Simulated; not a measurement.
# The cost of calculations on AlSiNH7OCl

AlSiNH7OCl has 12 atoms, and is taken here as neutral and with spin multiplicity 1. A geometry optimisation at the B3LYP-D4/def2-SVP level (117 basis functions) took 48 s, on 4 threads of an Arm Neoverse V2.

Neighbour distances at the start include: Si–O 1.65 Å, Al–O 1.70 Å, Al–N 1.87 Å, Cl–H 1.34 Å. No bond of normal length joins AlSiNH6O and HCl, which come within 2.25 Å. Geometry optimisation, run with an electronic-structure code. Settings: def2-SVP (117 functions). B3LYP-D4 took 48 s on 4 threads of an Arm Neoverse V2. Result: energy −1126.17370 hartree, dipole 5.83 D.

Neighbour distances at the start include: Si–O 1.67 Å, Al–O 1.71 Å, Al–N 1.88 Å, Cl–H 1.35 Å. No bond of normal length joins AlSiNH6O and HCl, which come within 2.25 Å. Geometry optimisation, run with an electronic-structure code. Settings: def2-SVP (117 functions). PBE-D4 took 29 s on 4 threads of an Arm Neoverse V2. Result: energy −1125.46126 hartree, dipole 5.76 D.

The B3LYP-D4 run was launched with `dft run input.yaml --threads 4 --pin off --max-ram 5120MiB --backend cpu --events-out ev --progress --plain --runs-dir out`.

Each time is the wall time of a single run on a shared host, where other jobs can slow it. The times of the program are those of a development build of December 2026. Unless noted, its times include a search for a lower state from other starts. Results belong to these settings; their convergence is not shown here.
